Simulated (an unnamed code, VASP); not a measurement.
How long does r²SCAN take for NaNbSe3?

The system is a crystal of composition NaNbSe3. A relaxation of cell and atoms at the r²SCAN+rVV10 level (5 atoms, 6×6×6 k mesh) took 14 min in VASP, with 1 MPI rank on an Intel Xeon.

Starting cell: 5 atoms, space group Pm-3m, edges of 5.024 Å, angles of 90°, 25.36 Å³ per atom. Relaxation of cell and atoms, run with VASP 6.6.1. Settings: plane waves to 550 eV with PAW (Na_pv, Nb_sv, Se); a 6×6×6 k mesh; no spin polarisation. r²SCAN+rVV10 took 14 min with 1 MPI rank on an Intel Xeon. Result: relaxed volume 25.85 Å³/atom, no gap.

The time of r²SCAN+rVV10 includes a first relaxation with PBE, which took 2.6 min.

Starting cell: 10 atoms, space group P1, edges of 5.050, 10.028 and 4.952 Å, angles of 90.1°, 90.3° and 87.9°, 25.06 Å³ per atom. Relaxation of cell and atoms, run with the unnamed code. Settings: plane waves to 420 eV with PAW; a 4×2×4 k mesh; no spin polarisation; PBEsol. Result: relaxed volume 25.46 Å³/atom, no gap.

Each step of the r²SCAN+rVV10 run was launched with:
    mpirun -np 1 vasp_std > vasp.out

Each time is the wall time of a single run on a host shared with other jobs, which makes it rough. The unnamed code was a development build of December 2026. The results hold for the settings shown, and need not be converged.
